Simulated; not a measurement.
# What PBE and PBE0 cost for Sn4H7

Sn4H7 has 11 atoms, and is taken here with a charge of −1 and with spin multiplicity 3, which need not be its ground state. A run at the PBE0-D4/def2-TZVPD level (287 basis functions) took 2.4 min, on 4 threads of an Arm Neoverse V1.

Neighbour distances: Sn–Sn 2.86 to 2.94 Å, Sn–H 1.76 to 1.81 Å. Single points, run with an electronic-structure code. Settings: def2-TZVPD (287 functions); unrestricted; no search from other starts; core potential. Each run used 4 threads of an Arm Neoverse V1.
- PBE-D4 (started from an earlier run): 27 s; energy −861.40519 hartree
- r²SCAN-D4 (started from an earlier run): 62 s; energy −861.73464 hartree
- PBE0-D4: 2.4 min; energy −861.44023 hartree

No ratio to PBE-D4 is drawn for r²SCAN-D4 or PBE0-D4, because of different settings or a start from an earlier run. The highest filled level lies above zero in at least one run, where the extra charge is then held only by the finite basis.

The PBE0-D4 run was launched with `dft run in.yaml --threads 4 --pin off --events-out ev --progress --plain --max-ram 4787MiB`.

Times are wall-clock times, each measured once on a shared host, where other jobs can slow it. The program was a development build of December 2026, and later builds may differ in speed. Results belong to these settings; their convergence is not shown here.
